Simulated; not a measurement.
# The cost of calculations on C2H3AlSn

C2H3AlSn has 7 atoms, and is taken here as neutral and with spin multiplicity 1. A run at the CCSD(T)/def2-SVP level (87 basis functions) needed 9.6 s, on 1 thread of an Intel Xeon Platinum 8259CL (Cascade Lake). Every run below took under a minute.

Neighbour distances include: Al–Sn 2.71 Å, Sn–C 2.43 Å, Al–C 1.92 to 2.16 Å, C–C 1.34 Å. Single points, run with an electronic-structure code. Settings: core potential. Each run used 1 thread of an Intel Xeon Platinum 8259CL (Cascade Lake).

| Method | Basis | Energy (hartree) | Correlation energy (hartree) | Wall time | Notes |
| --- | --- | --- | --- | --- | --- |
| MP2 | def2-TZVPP (196 functions) | −533.40905 | −0.70599 | 11 s | 11 frozen orbitals |
| CCSD(T) | def2-SVP (87 functions) | −533.00403 | −0.47945 | 9.6 s | 11 frozen orbitals |

No ratio is drawn from the two times, since the runs differ in settings.

Another geometry was used too. Neighbour distances include: Al–Sn 2.58 Å, Sn–C 2.30 Å, Al–C 1.94 to 2.29 Å, C–C 1.36 Å. Single point, run with an electronic-structure code. Settings: def2-SVP (87 functions); no search from other starts; core potential. r²SCAN-D4 took 2.7 s on 1 thread of an Intel Xeon Platinum 8259CL (Cascade Lake). Result: energy −534.53516 hartree.

The CCSD(T)/def2-SVP run was launched with `dft run input.yaml --threads 1 --pin off --max-ram 2610MiB --events-out events.jsonl --progress --plain --runs-dir runs`.

Times are wall-clock times, each measured once on a host shared with other jobs, which makes it rough. The times of the program are those of a development build of December 2026. Unless noted, its times include a search for a lower state from other starts. Results belong to these settings; their convergence is not shown here.
